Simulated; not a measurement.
# Ga2P2H: results and run times by method

Ga2P2H has 5 atoms, and is taken here with a charge of −1 and with spin multiplicity 1. A run at the CCSD(T)/def2-SVPD level (132 basis functions) finished in 13 s, on 2 threads of an Intel Xeon 6975P-C (Granite Rapids). Every run below took under a minute.

Neighbour distances: Ga–P 2.28 to 2.53 Å, P–P 2.64 Å, Ga–H 1.58 Å. Single points, run with an electronic-structure code. Hardware for each run: 2 threads of an Intel Xeon 6975P-C (Granite Rapids).

| Method | Basis | Energy (hartree) | Correlation energy (hartree) | Wall time | Notes |
| --- | --- | --- | --- | --- | --- |
| MP2 | def2-TZVPPD (221 functions) | −4529.38030 | −0.76012 | 7.2 s | 28 frozen orbitals |
| CCSD(T) | def2-SVPD (132 functions) | −4528.61880 | −0.72262 | 13 s | 28 frozen orbitals |

No ratio is drawn from the two times, since the runs differ in settings.

Another geometry was used too. Neighbour distances: Ga–P 2.24 to 2.50 Å, P–P 2.48 Å, Ga–H 1.62 Å. Single point, computed with an electronic-structure code. Settings: def2-SVPD (132 functions); no search from other starts. r²SCAN-D4 took 1.5 s on 2 threads of an Intel Xeon 6975P-C (Granite Rapids). Result: energy −4532.34550 hartree, HOMO–LUMO gap 2.02 eV.

The highest filled level lies above zero in at least one run, where the extra charge is then held only by the finite basis.

The CCSD(T)/def2-SVPD run was launched with `dft run input.yaml --threads 2 --pin off --max-ram 4350MiB --events-out events.jsonl --progress --plain --runs-dir runs`.

Each time is the wall time of a single run on a shared host, where other jobs can slow it. The program was a development build of December 2026, and later builds may differ in speed. Unless noted, its times include a search for a lower state from other starts. Results belong to these settings; their convergence is not shown here.
